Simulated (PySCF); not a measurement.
# What revPBE and PBE0 cost for CH8F2OSi4

CH8F2OSi4 (SMILES C[Si]1(F)[SiH](F)[SiH]1O[SiH3]) has 16 atoms, and is taken here as neutral and with spin multiplicity 1. A run at the PBE0/def2-SVP level (168 basis functions) finished in 34 s in PySCF, on 1 thread of an Intel Xeon at 2.5 GHz.

Neighbour distances include: Si–Si 2.37 to 2.44 Å, Si–F 1.64 to 1.65 Å, Si–O 1.60 to 1.65 Å, Si–C 1.92 Å. Single points, computed with PySCF 2.14.0 (with in-house routines). Settings: density fitting. Hardware for each run: 1 thread of an Intel Xeon at 2.5 GHz.
- revPBE (6-31+G*, 176 functions): 1.8 min; energy −1475.50206 hartree, HOMO–LUMO gap 2.68 eV, dipole 3.32 D
- PBE0 (def2-SVP, 168 functions): 34 s; energy −1474.49150 hartree, HOMO–LUMO gap 4.46 eV, dipole 3.20 D

No cost ratio is given, since the runs differ in settings.

Each time is the wall time of a single run on a host shared with other jobs, which makes it rough. Results belong to these settings; their convergence is not shown here.
